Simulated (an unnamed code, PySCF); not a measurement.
# The cost of calculations on GaNH3OBr

GaNH3OBr has 7 atoms, and is taken here with a charge of +1 and with spin multiplicity 2. A run at the B3LYP5/6-31G level (78 basis functions) took 2.8 s in the unnamed code, on 4 threads of an Intel Xeon 6975P-C (Granite Rapids).

Neighbour distances include: Ga–Br 2.27 Å, Ga–O 1.78 Å, Ga–N 1.81 Å, O–H 0.96 Å. Single point, computed with the unnamed code. Settings: 6-31G (78 functions); unrestricted. B3LYP5 took 2.8 s on 4 threads of an Intel Xeon 6975P-C (Granite Rapids). Result: energy −4629.53769 hartree.

Another geometry was used too. Neighbour distances include: Ga–Br 2.25 Å, Ga–O 1.73 Å, Ga–N 1.83 Å, O–H 0.95 Å. Single point, run with PySCF 2.14.0. Settings: def2-SVP (107 functions); unrestricted; PBE. Result: energy −4629.06290 hartree.

The B3LYP5/6-31G run was launched with `dft run in.yaml --threads 4 --pin off --events-out ev --progress --plain --max-ram 10444MiB`.

Each time is the wall time of a single run on a shared host, where other jobs can slow it. The unnamed code was a development build of December 2026, and later builds may differ in speed. Unless noted, its times include a search for a lower state from other starts. Results belong to these settings; their convergence is not shown here.
